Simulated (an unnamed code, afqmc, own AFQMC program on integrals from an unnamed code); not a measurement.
# CHB: results and run times by method

CHB has 3 atoms, and is taken here with a charge of +1 and with spin multiplicity 2. A run at the CCSDT(Q)/cc-pVTZ level (74 basis functions) needed 96 s in the unnamed code, on 1 thread of an Arm Neoverse V2.

Neighbour distances: B–C 1.46 Å, B–H 1.18 Å. Single points, computed with the unnamed code.

| Method | Basis | Energy (hartree) | Correlation energy (hartree) | Wall time | Hardware | Notes |
| --- | --- | --- | --- | --- | --- | --- |
| PBE | cc-pVTZ (74 functions) | −62.85864 | – | 8.0 s | 1 thread, Arm Neoverse V2 | unrestricted |
| revPBE | cc-pVTZ (74 functions) | −62.94730 | – | 8.0 s | 1 thread, Arm Neoverse V2 | unrestricted |
| r²SCAN | cc-pVTZ (74 functions) | −62.92273 | – | 11 s | 1 thread, AMD EPYC 7R13 (Zen 3) | unrestricted |
| HF | cc-pVTZ (74 functions) | −62.63272 | – | 1.1 s | 1 thread, Arm Neoverse V2 | unrestricted |
| B3LYP | cc-pVTZ (74 functions) | −62.96667 | – | 2.8 s | 1 thread, Arm Neoverse V2 | unrestricted |
| HSE06 | 6-31G (20 functions) | −62.83412 | – | 3.9 s | 1 thread, Arm Neoverse N1 | unrestricted |
| ωB97M-V | cc-pVTZ (74 functions) | −62.92757 | – | 10 s | 1 thread, AMD EPYC 7R13 (Zen 3) | unrestricted |
| B2PLYP | cc-pVTZ (74 functions) | −62.89984 | – | 3.7 s | 1 thread, Arm Neoverse V2 | 2 frozen orbitals; unrestricted |
| MP2 | 6-31G* (32 functions) | −62.70187 | −0.11928 | 0.36 s | 1 thread, Arm Neoverse V2 | 2 frozen orbitals; restricted open-shell |
| RPA@PBE | cc-pVTZ (74 functions) | −62.92352 | −0.30954 | 11 s | 1 thread, Arm Neoverse V2 | 2 frozen orbitals; unrestricted |
| SC-NEVPT2(3,8) | 6-31G (20 functions) | −62.64317 | – | 3.3 s | 1 thread, Arm Neoverse N1 | frozen core; restricted open-shell; also forces |
| CCSD(T) | cc-pVTZ (74 functions) | −62.79151 | −0.19112 | 10 s | 1 thread, Arm Neoverse V2 | 2 frozen orbitals; restricted open-shell; also forces |
| CCSDT(Q) | cc-pVTZ (74 functions) | −62.79335 | −0.19296 | 96 s | 1 thread, Arm Neoverse V2 | 2 frozen orbitals; restricted open-shell |
| CCSDT(Q) | cc-pVTZ (74 functions) | −62.79335 | −0.19296 | 17 s | 1 × NVIDIA H100 + 1 thread, AMD EPYC 7R13 (Zen 3) | 2 frozen orbitals; restricted open-shell |
| CCSDTQ | 6-31G (20 functions) | −62.66429 | −0.10982 | 31 s | 1 thread, Arm Neoverse N1 | 2 frozen orbitals; restricted open-shell |
| full CI | 6-31G (20 functions) | −62.66429 | – | 10 s | 1 thread, Intel Xeon Platinum 8259CL (Cascade Lake) | 2 frozen orbitals; restricted open-shell |

No ratio to PBE/cc-pVTZ is drawn for the higher levels, because of different hardware or settings or searches for a lower state. ⟨S²⟩ of the unrestricted determinant reaches 1.66, against 0.75 for a pure spin state. CCSDT(Q)/cc-pVTZ (GPU) lies 1.84 millihartree below CCSD(T)/cc-pVTZ.

The geometry is the same as above. Single points, computed with afqmc (an in-house AFQMC program). Settings: restricted open-shell; 7 correlated electrons; integrals made beforehand.

| Method | Basis | Energy (hartree) | Hardware | Notes |
| --- | --- | --- | --- | --- |
| AFQMC/CISD | 6-31G (20 functions) | −62.66423 | 1 thread, Intel Xeon Platinum 8259CL (Cascade Lake) | phaseless, with the CISD trial state; statistical error 0.23 millihartree |
| AFQMC/CISD | cc-pVTZ (74 functions) | −62.79307 | 1 × NVIDIA H100 + 2 threads, AMD EPYC 7R13 (Zen 3) | phaseless, with the CISD trial state; statistical error 0.16 millihartree |

The CCSDT(Q)/cc-pVTZ (CPU) run was launched with `dft run in.yaml --threads 1 --pin off --events-out ev --progress --plain --max-ram 2393MiB`.

Times are wall-clock times, each measured once on a host shared with other jobs, which makes it rough. Other jobs may have used the GPU too. The unnamed code was a development build of December 2026, and later builds may differ in speed. Unless noted, its times include a search for a lower state from other starts. Results belong to these settings; their convergence is not shown here.
